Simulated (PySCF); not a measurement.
# Timings for NdH12O6: r²SCAN, CAM-B3LYP and more

NdH12O6 has 19 atoms, and is taken here with a charge of +3 and with spin multiplicity 1. A run at the CAM-B3LYP level (177 basis functions) finished in 20 s in PySCF, on 4 threads of an Arm Neoverse V1, building on an earlier run.

Neighbour distances: Nd–O 2.44 Å, O–H 0.98 Å. Single points with forces, computed with PySCF 2.14.0. Settings: Nd lcecp-1-SVP with ECP49, O def2-SVP, H def2-SVP (177 functions); density fitting; 3 f electrons in the core, outside the multiplicity; started from an earlier run. Hardware for each run: 4 threads of an Arm Neoverse V1.

| Method | Energy (hartree) | HOMO–LUMO gap (eV) | Wall time |
| --- | --- | --- | --- |
| M06-L | −491.29609 | 7.24 | 24 s |
| r²SCAN | −491.12918 | 7.11 | 23 s |
| CAM-B3LYP | −491.16336 | 11.94 | 20 s |

No ratio to M06-L is drawn for CAM-B3LYP, because of a start from an earlier run.

The CAM-B3LYP run was launched with `OMP_NUM_THREADS=4 python run.py`.

Each time is the wall time of a single run on a shared host, where other jobs can slow it. Results belong to these settings; their convergence is not shown here.
